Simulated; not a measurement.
# Timings for W24TeSe47: PBE, HSE06 and more

The system is a supercell of composition W24TeSe47. A run at the HSE06 level (72 atoms, 1×1×1 shifted k mesh) needed 74 s, on one NVIDIA H100 GPU and 5 threads of an AMD EPYC 7R13 (Zen 3), building on an earlier run. Every run below took under five minutes.

Cell: 72 atoms, edges of 11.258, 11.258 and 12.826 Å, angles of 90°, 90° and 120°, 19.55 Å³ per atom. Single points with forces, computed with an electronic-structure code. Settings: no spin polarisation. Each run used one NVIDIA H100 GPU and 5 threads of an AMD EPYC 7R13 (Zen 3).

| Method | Basis | k mesh | Gap (eV) | Largest force (eV/Å) | Wall time | Notes |
| --- | --- | --- | --- | --- | --- | --- |
| PBE | PAW (an earlier set), 420 eV | 2×2×2 shifted | 1.26 | 0.051 | 42 s | started from an earlier run; also populations and analysis of states |
| r²SCAN | PAW (an earlier set), 500 eV | 2×2×2 shifted | 1.39 | 0.379 | 29 s |  |
| HSE06 | PAW (an earlier set), 420 eV | 1×1×1 shifted | 2.34 | 0.599 | 74 s | started from an earlier run; also populations and analysis of states |

No ratio to PBE is drawn for r²SCAN or HSE06, since the runs differ in settings.

Times are wall-clock times, each measured once on a host shared with other jobs, which makes it rough. Other jobs may have used the GPU too. The program was a development build of December 2026, and later builds may differ in speed. Gaps lie between the cell's highest filled and lowest empty level on the k mesh. The results hold for the settings shown, and need not be converged.
